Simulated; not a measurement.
# Timings for C3H9OY: BLYP, CCSD(T) and more

C3H9OY (SMILES C[O][Y]([CH3])[CH3]) has 14 atoms, and is taken here as neutral and with spin multiplicity 1. A run at the CCSD(T)/def2-TZVPP level (306 basis functions) took 6.0 s, on one NVIDIA H100 GPU and 2 threads of an AMD EPYC 7R13 (Zen 3). Every run below took under ten seconds.

Neighbour distances: Y–O 2.00 Å, Y–C 2.36 Å, C–O 1.39 Å, C–H 1.10 Å. Single points, run with an electronic-structure code. Settings: core potential. Each one ran with one NVIDIA H100 GPU and 2 threads of an AMD EPYC 7R13 (Zen 3).

| Method | Basis | Energy (hartree) | Correlation energy (hartree) | HOMO–LUMO gap (eV) | Dipole (D) | Wall time | Notes |
| --- | --- | --- | --- | --- | --- | --- | --- |
| BLYP-D4 | def2-TZVPP (306 functions) | −233.29480 | – | 2.41 | – | 2.9 s |  |
| revPBE-D4 | def2-TZVPP (306 functions) | −233.38786 | – | 2.60 | – | 2.2 s |  |
| B97M-V | def2-TZVPP (306 functions) | −233.38663 | – | 2.96 | – | 5.0 s |  |
| r²SCAN-D4 | def2-TZVPP (306 functions) | −233.29684 | – | 3.25 | 3.59 | 4.0 s | also forces |
| HSE06-D4 | def2-TZVPP (306 functions) | −233.14210 | – | 3.74 | – | 2.1 s |  |
| PBE0-D4 | def2-TZVPP (306 functions) | −233.15518 | – | 4.48 | – | 2.3 s |  |
| r²SCAN0-D4 | def2-TZVPP (306 functions) | −233.24618 | – | 4.92 | – | 2.2 s |  |
| B2PLYP | def2-TZVPP (306 functions) | −233.14699 | – | – | – | 3.0 s | 4 frozen orbitals |
| MP2 | def2-QZVPP (579 functions) | −232.86508 | −1.14764 | – | – | 5.0 s | 4 frozen orbitals |
| RPA@PBE | def2-TZVPP (306 functions) | −233.34345 | −1.70116 | – | – | 4.5 s | 4 frozen orbitals |
| CCSD(T) | def2-TZVPP (306 functions) | −232.83700 | −1.13239 | – | – | 6.0 s | 4 frozen orbitals |

No ratio to BLYP-D4/def2-TZVPP is drawn for the higher levels, because of different settings or a GPU on a shared host.

The CCSD(T)/def2-TZVPP run was launched with `dft run in.yaml --threads 2 --pin off --events-out ev --progress --plain --max-ram 20480MiB --backend cuda --devices 0, --max-vram 18GiB`.

Each time is the wall time of a single run on a shared host, where other jobs can slow it. Other jobs may have used the GPU too. The times of the program are those of a development build of December 2026. Unless noted, its times include a search for a lower state from other starts. The results hold for the settings shown, and need not be converged.
